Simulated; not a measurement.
# How long does CCSD(T) take for SnSiBrCl2?

SnSiBrCl2 has 5 atoms, and is taken here with a charge of +1 and with spin multiplicity 1. A run at the CCSD(T)/def2-SVP level (112 basis functions) took 14 s, on 2 threads of an Intel Xeon Platinum 8259CL (Cascade Lake).

Neighbour distances: Sn–Br 2.61 Å, Sn–Cl 2.49 Å, Si–Br 2.77 Å, Si–Cl 2.04 to 2.55 Å. Single points, run with an electronic-structure code. Settings: core potential. Each run used 2 threads of an Intel Xeon Platinum 8259CL (Cascade Lake).

| Method | Basis | Energy (hartree) | Correlation energy (hartree) | Wall time | Notes |
| --- | --- | --- | --- | --- | --- |
| MP2 | def2-TZVPP (224 functions) | −3994.67013 | −1.03914 | 9.9 s | 28 frozen orbitals |
| CCSD(T) | def2-SVP (112 functions) | −3993.60220 | −0.71251 | 14 s | 28 frozen orbitals |

No ratio is drawn from the two times, since the runs differ in settings.

The CCSD(T)/def2-SVP run was launched with `dft run input.yaml --threads 2 --pin off --max-ram 4350MiB --events-out events.jsonl --progress --plain --runs-dir runs`.

Times are wall-clock times, each measured once on a host shared with other jobs, which makes it rough. The program was a development build of December 2026, and later builds may differ in speed. Unless noted, its times include a search for a lower state from other starts. Results belong to these settings; their convergence is not shown here.
